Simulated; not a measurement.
# Si126 at 2 levels of theory: results, times and hardware

The system is a supercell of composition Si126 with a charge of −2 per cell. A run at the HSE06 level (126 atoms, 1×1×1 shifted k mesh) finished in 91 s, on one NVIDIA H100 GPU and 4 threads of an AMD EPYC 7R13 (Zen 3). Every run below took under five minutes.

Cell: 126 atoms, edges of 15.366 Å, angles of 60°, 20.36 Å³ per atom. Single points with forces, populations and analysis of states, computed with an electronic-structure code. Settings: a 1×1×1 shifted k mesh; no spin polarisation; symmetry off. Hardware for each run: one NVIDIA H100 GPU and 4 threads of an AMD EPYC 7R13 (Zen 3).
- r²SCAN (plane waves to 500 eV with PAW): 17 s; gap 0.44 eV, largest force 0.186 eV/Å
- HSE06 (plane waves to 420 eV with PAW): 91 s; largest force 0.151 eV/Å

No cost ratio is given, since the runs differ in settings. At one k point in this cell, the results of HSE06 may be off.

The HSE06 run was launched with `dft run in.yaml --threads 4 --pin off --max-ram 42750MiB --runs-dir r --events-out ev --progress --plain --backend cuda --devices 0, --max-vram 37GiB`.

Each time is the wall time of a single run on a host shared with other jobs, which makes it rough. Other jobs may have used the GPU too. The times of the program are those of a development build of December 2026. Gaps lie between the cell's highest filled and lowest empty level on the k mesh. The results hold for the settings shown, and need not be converged.
